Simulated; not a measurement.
# Timings for CHF3: PBE, MP2 and more

CHF3 has 5 atoms, and is taken here with a charge of −1 and with spin multiplicity 2. A run at the MP2/def2-TZVPP level (138 basis functions) finished in 3.6 s, on 1 thread of an Arm Neoverse V1. Every run below took under a minute.

Neighbour distances: C–F 1.40 Å. No bond of normal length joins CF3 and H, which come within 2.06 Å. Single points, run with an electronic-structure code. Settings: def2-TZVPP (138 functions); unrestricted. Each one ran with 1 thread of an Arm Neoverse V1.

| Method | Energy (hartree) | Correlation energy (hartree) | Wall time | Notes |
| --- | --- | --- | --- | --- |
| PBE | −337.96671 | – | 3.3 s |  |
| r²SCAN | −338.15027 | – | 7.5 s |  |
| HF | −336.79155 | – | 1.9 s |  |
| B3LYP | −338.29561 | – | 4.2 s |  |
| PBE0-D4 | −337.95980 | – | 4.2 s |  |
| ωB97M-V | −338.20120 | – | 15 s |  |
| MP2 | −337.71226 | −0.92071 | 3.6 s | 4 frozen orbitals |

No ratio to PBE is drawn for the higher levels, because of searches for a lower state.

The MP2 run was launched with `dft run run.yaml --threads 1 --pin off --max-ram 3480MiB --events-out events.jsonl --progress --plain --runs-dir runs`.

Times are wall-clock times, each measured once on a host shared with other jobs, which makes it rough. The program was a development build of December 2026, and later builds may differ in speed. Unless noted, its times include a search for a lower state from other starts. Results belong to these settings; their convergence is not shown here.
